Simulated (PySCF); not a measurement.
# Timings for C4H6F2Se: OPBE and PBE0

C4H6F2Se (SMILES FC1(F)CC[Se]C1) has 13 atoms, and is taken here as neutral and with spin multiplicity 1. An NMR calculation at the PBE0/pcSseg-1 level (173 basis functions) took 21 s in PySCF, on 1 thread of an Arm Neoverse V2. Every run below took under a minute.

Neighbour distances: C–Se 1.97 to 1.98 Å, C–F 1.36 Å, C–C 1.51 to 1.52 Å, C–H 1.09 Å. NMR calculations, run with PySCF 2.14.0 (with in-house routines). Settings: pcSseg-1 (173 functions); density fitting. Each one ran with 1 thread of an Arm Neoverse V2.

| Method | Mean C shielding (ppm) | Mean H shielding (ppm) | HOMO–LUMO gap (eV) | Wall time | Notes |
| --- | --- | --- | --- | --- | --- |
| OPBE | 126.1 | 28.77 | 4.26 | 25 s |  |
| PBE0 | 124.8 | 28.85 | 6.28 | 21 s | also field gradients |

No ratio is drawn from the two times, since the runs differ in settings.

Each time is the wall time of a single run on a shared host, where other jobs can slow it. The results hold for the settings shown, and need not be converged.
